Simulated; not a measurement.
The cost of calculations on BeAlSbHF

BeAlSbHF (SMILES [F][Be][Sb-][AlH+]) has 5 atoms, and is taken here as neutral and with spin multiplicity 1. A run at the CCSD(T)/def2-TZVPP level (156 basis functions) needed 92 s, on 1 thread of an Arm Neoverse V1. Every run below took under five minutes.

Neighbour distances: Al–Sb 2.41 Å, Be–Sb 2.31 Å, Be–F 1.40 Å, Al–H 1.59 Å. Single points, run with an electronic-structure code. Settings: core potential. Each run used 1 thread of an Arm Neoverse V1.

Method   Basis                       Energy (hartree)  Correlation energy (hartree)  HOMO–LUMO gap (eV)  Dipole (D)  Wall time  Notes
PBE0     def2-TZVPD (170 functions)  −597.79497        –                             3.55                2.67        9.0 s      also forces
CCSD(T)  def2-TZVPP (156 functions)  −596.74882        −0.76450                      –                   –           92 s       10 frozen orbitals

No cost ratio is given, since the runs differ in settings.

The CCSD(T)/def2-TZVPP run was launched with:
    dft run input.yaml --threads 1 --pin off --max-ram 2610MiB --events-out events.jsonl --progress --plain --runs-dir runs

Times are wall-clock times, each measured once on a shared host, where other jobs can slow it. The program was a development build of December 2026, and later builds may differ in speed. Unless noted, its times include a search for a lower state from other starts. The results hold for the settings shown, and need not be converged.
